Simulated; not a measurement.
# What PBE and r²SCAN cost for CdTe2

The system is a crystal of composition CdTe2. A run at the r²SCAN level (12 atoms, 6×6×6 k mesh) needed 1.9 min, on 1 thread of an Arm Neoverse V2. Every run below took under five minutes.

Cell: 12 atoms, space group Pa-3, edges of 7.270 Å, angles of 90°, 32.02 Å³ per atom. Single points with forces and stress, computed with an electronic-structure code. Settings: no spin polarisation. Hardware for each run: 1 thread of an Arm Neoverse V2.
- PBE (plane waves to 420 eV with PAW; 2×2×2 mesh): 7.8 s; gap 0.60 eV, pressure 0.1 GPa, largest force 0.037 eV/Å
- r²SCAN (plane waves to 500 eV with PAW; 6×6×6 mesh): 1.9 min; gap 0.71 eV, pressure −0.9 GPa, largest force 0.160 eV/Å

No cost ratio is given, since the runs differ in settings.

The r²SCAN run was launched with `dft run input.yaml --threads 1 --pin off --max-ram 2560MiB --backend cpu --events-out ev --progress --plain --runs-dir out`.

Times are wall-clock times, each measured once on a host shared with other jobs, which makes it rough. The program was a development build of December 2026, and later builds may differ in speed. Gaps are read on the k mesh, which can miss the band edges. The results hold for the settings shown, and need not be converged.
